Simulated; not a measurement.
The cost of calculations on CH9BSSi2

CH9BSSi2 (SMILES B[SiH2]CS[SiH3]) has 14 atoms, and is taken here as neutral and with spin multiplicity 1. A run at the CCSD(T)/def2-TZVPP level (314 basis functions) took 13 min, on 4 threads of an Arm Neoverse V2.

Neighbour distances include: Si–S 2.13 Å, C–S 1.83 Å, Si–C 1.89 Å, B–Si 2.01 Å. Single points, computed with an electronic-structure code. Each run used 4 threads of an Arm Neoverse V2.

Method      Basis                       Energy (hartree)  Correlation energy (hartree)  HOMO–LUMO gap (eV)  Dipole (D)  Wall time  Notes
LDA         def2-TZVPP (314 functions)  −1041.15052       –                             1.90                –           1.7 s
revPBE-D4   def2-TZVPP (314 functions)  −1045.39014       –                             2.15                –           2.6 s
B97M-V      def2-TZVPP (314 functions)  −1045.33656       –                             2.63                –           12 s
r²SCAN-D4   def2-TZVPP (314 functions)  −1045.44691       –                             2.64                1.47        6.0 s      also forces
HSE06-D4    def2-TZVPP (314 functions)  −1045.08051       –                             3.45                –           4.5 s
PBE0-D4     def2-TZVPP (314 functions)  −1045.10708       –                             4.22                –           4.1 s
r²SCAN0-D4  def2-TZVPP (314 functions)  −1045.43456       –                             4.56                –           6.5 s
B2PLYP      def2-TZVPP (314 functions)  −1045.12938       –                             –                   –           7.0 s      17 frozen orbitals
MP2         def2-QZVPP (594 functions)  −1044.01342       −0.75450                      –                   –           30 s       17 frozen orbitals
RPA@PBE     def2-TZVPP (314 functions)  −1044.46349       −1.30532                      –                   –           7.0 s      17 frozen orbitals
CCSD(T)     def2-TZVPP (314 functions)  −1044.04178       −0.81522                      –                   –           13 min     17 frozen orbitals

At the same numerical settings on the same kind of machine, B2PLYP/def2-TZVPP took about 4.1 times as long as LDA/def2-TZVPP, RPA@PBE/def2-TZVPP about 4.1 times and CCSD(T)/def2-TZVPP about 450 times. No ratio to LDA/def2-TZVPP is drawn for r²SCAN-D4/def2-TZVPP or MP2/def2-QZVPP, since the runs differ in settings.

The CCSD(T)/def2-TZVPP run was launched with:
    dft run in.yaml --threads 4 --pin off --events-out ev --progress --plain --max-ram 10444MiB

Each time is the wall time of a single run on a shared host, where other jobs can slow it. The times of the program are those of a development build of December 2026. Unless noted, its times include a search for a lower state from other starts. Results belong to these settings; their convergence is not shown here.
